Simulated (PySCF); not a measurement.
# What HCTH407 and HSE06 cost for C3H10N2Si

C3H10N2Si (SMILES C[SiH]1NCCN1) has 16 atoms, and is taken here as neutral and with spin multiplicity 1. An NMR calculation at the HSE06/pcSseg-1 level (159 basis functions) needed 2.6 min in PySCF, on 1 thread of an Intel Xeon at 2.5 GHz. Every run below took under five minutes.

Neighbour distances include: Si–N 1.72 Å, Si–C 1.89 Å, C–N 1.45 Å, C–C 1.53 Å. NMR calculations, run with PySCF 2.14.0 (with in-house routines). Settings: pcSseg-1 (159 functions); density fitting. Each one ran with 1 thread of an Intel Xeon at 2.5 GHz.

| Method | Mean C shielding (ppm) | Mean H shielding (ppm) | HOMO–LUMO gap (eV) | Wall time | Notes |
| --- | --- | --- | --- | --- | --- |
| HCTH407 | 150.5 | 29.67 | 5.38 | 2.0 min |  |
| HSE06 | 154.0 | 29.80 | 6.91 | 2.6 min |  |
| PBE0 | 154.8 | 29.80 | 7.70 | 2.1 min | also field gradients and fields on a grid |

No ratio to HCTH407 is drawn for HSE06 or PBE0, because of different settings or possibly different loads on the hosts. A busy host probably lengthened the runs of HCTH407, HSE06 and PBE0.

Times are wall-clock times, each measured once on a host shared with other jobs, which makes it rough. The results hold for the settings shown, and need not be converged.
